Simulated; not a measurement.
What PBE and r²SCAN cost for TiO2

The system is a periodic cell of composition TiO2. A run at the r²SCAN level (72 atoms, 1×1×1 shifted k mesh) needed 37 s, on 7 threads of an Arm Neoverse V2.

Cell: 72 atoms, space group P1, edges of 8.751, 8.751 and 8.402 Å, angles of 90°, 8.94 Å³ per atom. Single points with forces, populations and analysis of states, computed with an electronic-structure code. Settings: a 1×1×1 shifted k mesh; no spin polarisation; symmetry off. Each one ran with 7 threads of an Arm Neoverse V2.

Method  Basis        Gap (eV)  Largest force (eV/Å)  Wall time
PBE     PAW, 420 eV  1.41      18.809                22 s
r²SCAN  PAW, 500 eV  1.65      19.152                37 s

No cost ratio is given, since the runs differ in settings. The forces show that the atoms are well away from equilibrium.

Each time is the wall time of a single run on a shared host, where other jobs can slow it. The times of the program are those of a development build of December 2026. Gaps are read on the k mesh, which can miss the band edges. The 1×1×1 mesh is coarse, and a denser one would cost more. Results belong to these settings; their convergence is not shown here.
